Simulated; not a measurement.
What r²SCAN and PBE0 cost for CH7BN2O

CH7BN2O (SMILES CNB(N)O) has 12 atoms, and is taken here as neutral and with spin multiplicity 3, which need not be its ground state. A run at the PBE0/def2-TZVPD level (251 basis functions) finished in 22 s, on 2 threads of an Arm Neoverse V2. Every run below took under a minute.

Neighbour distances include: C–N 1.44 Å, B–O 1.38 Å, B–N 1.42 to 1.43 Å, O–H 0.96 Å. Single point, computed with an electronic-structure code. Settings: def2-TZVPD (251 functions); unrestricted. PBE0 took 22 s on 2 threads of an Arm Neoverse V2. Result: energy −251.65413 hartree.

Another geometry was used too. Neighbour distances include: C–N 1.44 Å, B–O 1.37 Å, B–N 1.41 to 1.42 Å, O–H 0.95 Å. Single point, run with an electronic-structure code. Settings: def2-SVP (105 functions); unrestricted; no search from other starts. r²SCAN-D4 took 5.1 s on 2 threads of an Arm Neoverse V2. Result: energy −251.48050 hartree.

The PBE0/def2-TZVPD run was launched with:
    dft run input.yaml --threads 2 --pin off --max-ram 5220MiB --events-out events.jsonl --progress --plain --runs-dir runs

Times are wall-clock times, each measured once on a shared host, where other jobs can slow it. The program was a development build of December 2026, and later builds may differ in speed. Unless noted, its times include a search for a lower state from other starts. The results hold for the settings shown, and need not be converged.
